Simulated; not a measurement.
# How long does PBE0 take for VHO3?

VHO3 has 5 atoms, and is taken here as neutral and with spin multiplicity 3, which need not be its ground state. A run at the PBE0-D4/def2-TZVP level (144 basis functions) finished in 6.5 s, on 4 threads of an Arm Neoverse V1. Every run below took under ten seconds.

Neighbour distances: V–O 1.59 to 1.79 Å, O–H 0.96 Å. Single points, computed with an electronic-structure code. Settings: def2-TZVP (144 functions); unrestricted; no search from other starts. Each one ran with 4 threads of an Arm Neoverse V1.
- PBE-D4 (started from an earlier run): 3.3 s; energy −1169.97664 hartree
- r²SCAN-D4 (started from an earlier run): 7.5 s; energy −1170.27884 hartree
- PBE0-D4: 6.5 s; energy −1169.93323 hartree

No ratio to PBE-D4 is drawn for r²SCAN-D4 or PBE0-D4, because of different settings or a start from an earlier run.

The PBE0-D4 run was launched with `dft run in.yaml --threads 4 --pin off --events-out ev --progress --plain --max-ram 3916MiB`.

Each time is the wall time of a single run on a host shared with other jobs, which makes it rough. The program was a development build of December 2026, and later builds may differ in speed. Results belong to these settings; their convergence is not shown here.
